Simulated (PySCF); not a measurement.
C7H8: results and run times by method

C7H8 (SMILES C#CCC=CC=C) has 15 atoms, and is taken here as neutral and with spin multiplicity 1. An NMR calculation at the PBE0/pcSseg-1 level (159 basis functions) took 15 s in PySCF, on 1 thread of an Arm Neoverse V2. Every run below took under a minute.

Neighbour distances: C–C 1.20 to 1.50 Å, C–H 1.05 to 1.10 Å. NMR calculations, computed with PySCF 2.14.0 (with in-house routines). Settings: pcSseg-1 (159 functions); density fitting. Hardware for each run: 1 thread of an Arm Neoverse V2.

Method  Mean C shielding (ppm)  Mean H shielding (ppm)  HOMO–LUMO gap (eV)  Wall time  Notes
PBE0    81.6                    27.05                   5.92                15 s       also field gradients
X3LYP   76.9                    27.23                   5.65                14 s

No ratio is drawn from the two times, since the runs differ in settings.

Times are wall-clock times, each measured once on a shared host, where other jobs can slow it. Results belong to these settings; their convergence is not shown here.
